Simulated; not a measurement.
Timings for CH3AlF2Si: PBE0-DH and MP2

CH3AlF2Si has 8 atoms, and is taken here with a charge of −1 and with spin multiplicity 2. A run at the MP2/pcseg-1 level (93 basis functions) finished in 7.5 s, on 1 thread of an Intel Xeon Platinum 8259CL (Cascade Lake). Every run below took under five minutes.

Neighbour distances include: Al–Si 2.33 Å, Si–F 1.59 to 1.60 Å, Si–C 1.86 Å, Al–C 1.98 Å. Single point with forces, run with an electronic-structure code. Settings: def2-TZVPD (230 functions); unrestricted. PBE0-DH (13 frozen orbitals) took 88 s on 2 threads of an Intel Xeon at 2.5 GHz. Result: energy −771.22376 hartree.

Neighbour distances include: Al–Si 2.33 Å, Si–F 1.59 to 1.60 Å, Si–C 1.86 Å, Al–C 1.98 Å. Single point with forces, run with an electronic-structure code. Settings: pcseg-1 (93 functions); unrestricted. MP2 (13 frozen orbitals) took 7.5 s on 1 thread of an Intel Xeon Platinum 8259CL (Cascade Lake). Result: energy −769.93903 hartree, correlation energy −0.65508 hartree.

The MP2/pcseg-1 run was launched with:
    dft run input.yaml --threads 1 --pin off --max-ram 2610MiB --events-out events.jsonl --progress --plain --runs-dir runs

Each time is the wall time of a single run on a shared host, where other jobs can slow it. The times of the program are those of a development build of December 2026. Unless noted, its times include a search for a lower state from other starts. The results hold for the settings shown, and need not be converged.
